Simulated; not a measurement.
Timings for HfBr4: PBE and r²SCAN

The system is a crystal of composition HfBr4. A run at the r²SCAN level (5 atoms, 4×4×4 k mesh) finished in 24 s, on 1 thread of an Intel Xeon at 2.5 GHz (Skylake/Cascade Lake). Every run below took under a minute.

Starting cell: 5 atoms, space group P-43m, edges of 5.553 Å, angles of 90°, 34.25 Å³ per atom. Relaxation of cell and atoms, computed with an electronic-structure code. Settings: plane waves to 420 eV with PAW; a 2×2×2 k mesh; no spin polarisation. PBE took 21 s on 1 thread of an Intel Xeon at 2.5 GHz (Skylake/Cascade Lake). Result: relaxed volume 43.30 Å³/atom, gap 4.01 eV.

Another cell: 5 atoms, space group P-43m, edges of 6.433 Å, angles of 90°, 53.23 Å³ per atom. Single point with forces and stress, computed with an electronic-structure code. Settings: plane waves to 500 eV with PAW; a 4×4×4 k mesh; no spin polarisation. r²SCAN took 24 s on 1 thread of an Intel Xeon at 2.5 GHz (Skylake/Cascade Lake). Result: gap 4.64 eV, pressure −0.5 GPa, largest force 0.169 eV/Å.

The r²SCAN run was launched with:
    dft run input.yaml --threads 1 --pin off --max-ram 2560MiB --backend cpu --events-out ev --progress --plain --runs-dir out

Each time is the wall time of a single run on a host shared with other jobs, which makes it rough. The program was a development build of December 2026, and later builds may differ in speed. Gaps are read on the k mesh, which can miss the band edges. The results hold for the settings shown, and need not be converged.
